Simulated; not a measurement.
# C28H12MnN5 at 6 levels of theory: results, times and hardware

C28H12MnN5 has 46 atoms, and is taken here with a charge of +1 and with spin multiplicity 2. A run at the PBE0-D4/def2-SVP level (553 basis functions) finished in 14 s, on one NVIDIA H100 GPU and 2 threads of an AMD EPYC 7R13 (Zen 3).

Neighbour distances: Mn–N 1.48 to 2.03 Å, C–N 1.38 Å, C–C 1.22 to 1.44 Å, C–H 1.07 to 1.09 Å. Single points, computed with an electronic-structure code. Settings: def2-SVP (553 functions); unrestricted; no search from other starts; density fitting. Hardware for each run: one NVIDIA H100 GPU and 2 threads of an AMD EPYC 7R13 (Zen 3).

| Method | Energy (hartree) | Wall time | Notes |
| --- | --- | --- | --- |
| BLYP-D4 | −2497.22563 | 15 s | started from an earlier run |
| PBE-D4 | −2495.69710 | 11 s | started from an earlier run |
| r²SCAN-D4 | −2496.68362 | 13 s | started from an earlier run |
| HF | −2487.59454 | 16 s | started from an earlier run |
| CAM-B3LYP-D4 | −2496.76435 | 17 s | started from an earlier run |
| PBE0-D4 | −2495.67194 | 14 s |  |

No ratio to PBE-D4 is drawn for r²SCAN-D4, CAM-B3LYP-D4 or PBE0-D4, because of different settings or a start from an earlier run. ⟨S²⟩ of the unrestricted determinant reaches 4.80, against 0.75 for a pure spin state.

The PBE0-D4 run was launched with `dft run in.yaml --threads 2 --pin off --events-out ev --progress --plain --max-ram 22528MiB --backend cuda --devices 0, --max-vram 18GiB`.

Each time is the wall time of a single run on a shared host, where other jobs can slow it. Other jobs may have used the GPU too. The times of the program are those of a development build of December 2026. The results hold for the settings shown, and need not be converged.
